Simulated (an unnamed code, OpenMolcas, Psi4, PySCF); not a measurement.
# C3H4F2 at 15 levels of theory: results, times and hardware

C3H4F2 (SMILES FC=CCF) has 9 atoms, and is taken here as neutral and with spin multiplicity 1.

Neighbour distances: C–F 1.33 to 1.39 Å, C–C 1.32 to 1.48 Å, C–H 1.08 to 1.09 Å. Single points, run with the unnamed code. Hardware for each run: 1 thread of an Arm Neoverse V1.

| Method | Basis | Energy (hartree) | Correlation energy (hartree) | HOMO–LUMO gap (eV) | Wall time | Notes |
| --- | --- | --- | --- | --- | --- | --- |
| PBE | def2-SVP (90 functions) | −315.78461 | – | 5.53 | 6.0 s |  |
| revPBE | def2-SVP (90 functions) | −316.02844 | – | 5.56 | 6.0 s |  |
| r²SCAN | def2-SVP (90 functions) | −315.96824 | – | 6.01 | 11 s |  |
| HF | def2-SVP (90 functions) | −314.52283 | – | 14.88 | 2.5 s |  |
| BHLYP | def2-SVP (90 functions) | −315.97895 | – | 10.22 | 7.8 s |  |
| CAM-B3LYP | def2-SVP (90 functions) | −316.01382 | – | 10.46 | 7.5 s |  |
| PBE0 | def2-SVP (90 functions) | −315.79852 | – | 7.89 | 6.9 s |  |
| MP2 | def2-SVP (90 functions) | −315.28710 | −0.76426 | – | 3.3 s | 5 frozen orbitals |
| CCSD(T) | def2-SVP (90 functions) | −315.34453 | −0.82170 | – | 33 s | 5 frozen orbitals |
| CCSDT(Q) | STO-3G (29 functions) | −310.81848 | −0.25744 | – | 1.7 min | 5 frozen orbitals; density fitting; also forces |

At the same numerical settings on the same kind of machine, r²SCAN/def2-SVP took about 1.8 times as long as PBE/def2-SVP, PBE0/def2-SVP about 1.1 times and MP2/def2-SVP about 0.55 times. A ratio under one can come from fewer iterations or a quieter host. No ratio to PBE/def2-SVP is drawn for CCSD(T)/def2-SVP or CCSDT(Q)/STO-3G, since the runs differ in settings. MP2/def2-SVP gives 93 % of the correlation energy of CCSD(T)/def2-SVP.

Another geometry was used too. Neighbour distances: C–F 1.34 to 1.39 Å, C–C 1.32 to 1.48 Å, C–H 1.08 to 1.09 Å. Single points, computed with Psi4 1.11. Settings: 6-31G* (78 functions).

| Method | Energy (hartree) | Correlation energy (hartree) | HOMO–LUMO gap (eV) | Dipole (D) | Hardware | Notes |
| --- | --- | --- | --- | --- | --- | --- |
| PBE | −316.00855 | – | 5.55 | 1.68 | 1 thread, AMD EPYC 7R43 (Zen 3) | also forces |
| r²SCAN | −316.19746 | – | 6.03 | 1.81 | 1 thread, Intel Xeon 6975P-C (Granite Rapids) |  |
| HF | −314.76249 | – | 15.02 | 2.19 | 1 thread, AMD EPYC 7R43 (Zen 3) |  |
| HSE06 | −316.05442 | – | 7.13 | 1.85 | 1 thread, AMD EPYC 7R43 (Zen 3) | also forces |
| DSD-PBEP86 | −315.75077 | – | – | – | 1 thread, AMD EPYC 9R45 (Zen 5) | 5 frozen orbitals; density fitting for correlation |
| MP2 | −315.47372 | −0.71123 | – | – | 1 thread, AMD EPYC 7R43 (Zen 3) | 5 frozen orbitals |
| MP3 | −315.49424 | −0.73175 | – | – | 1 thread, AMD EPYC 9R45 (Zen 5) | 5 frozen orbitals |
| CCSD(T) | −315.52684 | −0.76435 | – | – | 1 thread, AMD EPYC 7R43 (Zen 3) | 5 frozen orbitals |

MP2 gives 93 % of the correlation energy of CCSD(T).

Another geometry was used too. Neighbour distances: C–F 1.33 to 1.37 Å, C–C 1.33 to 1.49 Å, C–H 1.09 to 1.11 Å. NMR calculations, run with PySCF 2.14.0 (with in-house routines). Settings: pcSseg-2 (236 functions); density fitting. Each one ran with 1 thread of an Arm Neoverse V1.

| Method | Mean C shielding (ppm) | Mean H shielding (ppm) | HOMO–LUMO gap (eV) |
| --- | --- | --- | --- |
| PBE | 58.1 | 25.44 | 5.43 |
| B3LYP | 57.7 | 25.74 | 7.22 |

Neighbour distances: C–F 1.34 to 1.39 Å, C–C 1.32 to 1.48 Å, C–H 1.08 to 1.09 Å. Single points, computed with OpenMolcas 26.06. Settings: 6-31G* (78 functions). Each one ran with 1 thread of an Intel Xeon Platinum 8375C (Ice Lake).

| Method | Energy (hartree) | Correlation energy (hartree) | HOMO–LUMO gap (eV) | Dipole (D) | Notes |
| --- | --- | --- | --- | --- | --- |
| PBE | −316.00855 | – | 5.55 | 1.68 | also forces |
| r²SCAN | −316.19745 | – | 6.03 | 1.81 | also forces |
| HF | −314.76249 | – | 15.02 | 2.19 | also forces |
| PBE0 | −316.02659 | – | 7.93 | 1.85 | also forces |
| B2PLYP | −316.06273 | – | – | – | 5 frozen orbitals |
| MP2 | −315.47372 | −0.71123 | – | – | 5 frozen orbitals |
| CCSD(T) | −315.52684 | −0.76435 | – | – | 5 frozen orbitals |

MP2 gives 93 % of the correlation energy of CCSD(T).

The CCSD(T)/6-31G* (OpenMolcas) run was launched with `pymolcas job.input > job.log`.

Times are wall-clock times, each measured once on a shared host, where other jobs can slow it. The times of the unnamed code are those of a development build of December 2026. Unless noted, its times include a search for a lower state from other starts. The results hold for the settings shown, and need not be converged.
